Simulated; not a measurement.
# How long does CCSD(T) take for C3H7NOSi2?

C3H7NOSi2 (SMILES C#C[SiH]1CN[SiH2]O1) has 14 atoms, and is taken here as neutral and with spin multiplicity 1. A run at the CCSD(T)/def2-SVP level (141 basis functions) needed 23 s, on 4 threads of an Arm Neoverse V1. Every run below took under a minute.

Neighbour distances include: Si–O 1.67 to 1.68 Å, Si–N 1.74 Å, Si–C 1.83 to 1.91 Å, C–N 1.46 Å. Single points, computed with an electronic-structure code. Each run used 4 threads of an Arm Neoverse V1.
- MP2 (def2-TZVPP, 337 functions; 15 frozen orbitals): 9.6 s; energy −826.19015 hartree, correlation energy −1.14070 hartree
- CCSD(T) (def2-SVP, 141 functions; 15 frozen orbitals): 23 s; energy −825.54601 hartree, correlation energy −1.00564 hartree

No cost ratio is given, since the runs differ in settings.

Another geometry was used too. Neighbour distances include: Si–O 1.63 to 1.64 Å, Si–N 1.71 Å, Si–C 1.85 to 1.92 Å, C–N 1.45 Å. Single point, computed with an electronic-structure code. Settings: def2-SVP (141 functions); no search from other starts. r²SCAN-D4 took 1.8 s on 4 threads of an Arm Neoverse V1. Result: energy −826.96182 hartree.

The CCSD(T)/def2-SVP run was launched with `dft run input.yaml --threads 4 --pin off --max-ram 7830MiB --events-out events.jsonl --progress --plain --runs-dir runs`.

Times are wall-clock times, each measured once on a shared host, where other jobs can slow it. The times of the program are those of a development build of December 2026. Unless noted, its times include a search for a lower state from other starts. Results belong to these settings; their convergence is not shown here.
